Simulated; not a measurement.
# The cost of calculations on C2H4MgO

C2H4MgO has 8 atoms, and is taken here as neutral and with spin multiplicity 1. A run at the CCSD(T)/def2-TZVPP level (181 basis functions) took 84 s, on 2 threads of an Arm Neoverse V1. Every run below took under five minutes.

Neighbour distances include: Mg–O 2.08 Å, Mg–C 2.07 Å, C–C 1.22 Å, Mg–H 1.71 Å. Single points, computed with an electronic-structure code. Settings: def2-TZVPP (181 functions). Each run used 2 threads of an Arm Neoverse V1.

| Method | Energy (hartree) | Correlation energy (hartree) | HOMO–LUMO gap (eV) | Wall time | Notes |
| --- | --- | --- | --- | --- | --- |
| PBE-D4 | −353.62103 | – | – | 1.9 s |  |
| r²SCAN-D4 | −353.81979 | – | – | 4.4 s |  |
| B3LYP-D4 | −353.97059 | – | – | 2.9 s |  |
| PBE0-D4 | −353.64604 | – | 6.63 | 2.7 s |  |
| ωB97M-V | −353.86378 | – | – | 9.5 s |  |
| CCSD(T) | −353.38007 | −0.82145 | – | 84 s | 4 frozen orbitals |

With matching settings and hardware, r²SCAN-D4 took about 2.3 times as long as PBE-D4, ωB97M-V about 5.0 times and CCSD(T) about 44 times.

The CCSD(T) run was launched with `dft run in.yaml --threads 2 --pin off --events-out ev --progress --plain --max-ram 4352MiB`.

Times are wall-clock times, each measured once on a host shared with other jobs, which makes it rough. The times of the program are those of a development build of December 2026. Unless noted, its times include a search for a lower state from other starts. The results hold for the settings shown, and need not be converged.
